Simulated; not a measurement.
# What HF and r²SCAN cost for C2H7LiO2Sn

C2H7LiO2Sn has 13 atoms, and is taken here as neutral and with spin multiplicity 1. A run at the r²SCAN-D4/def2-SVP level (126 basis functions) finished in 6.6 s, on 2 threads of an Intel Xeon at 2.5 GHz (Skylake/Cascade Lake). Every run below took under ten seconds.

Neighbour distances include: Sn–O 2.12 Å, Li–Sn 2.85 Å, C–O 1.39 to 1.42 Å, C–C 1.52 Å. Single points, run with an electronic-structure code. Hardware for each run: 2 threads of an Intel Xeon at 2.5 GHz (Skylake/Cascade Lake).

| Method | Basis | Energy (hartree) | Wall time | Notes |
| --- | --- | --- | --- | --- |
| r²SCAN-D4 | def2-SVP (126 functions) | −452.46714 | 6.6 s | no search from other starts; core potential |
| HF | STO-3G (59 functions) | −6197.22643 | 2.8 s |  |

No ratio is drawn from the two times, since the runs differ in settings.

The r²SCAN-D4/def2-SVP run was launched with `dft run input.yaml --threads 2 --pin off --max-ram 4350MiB --events-out events.jsonl --progress --plain --runs-dir runs`.

Each time is the wall time of a single run on a shared host, where other jobs can slow it. The times of the program are those of a development build of December 2026. Unless noted, its times include a search for a lower state from other starts. Results belong to these settings; their convergence is not shown here.
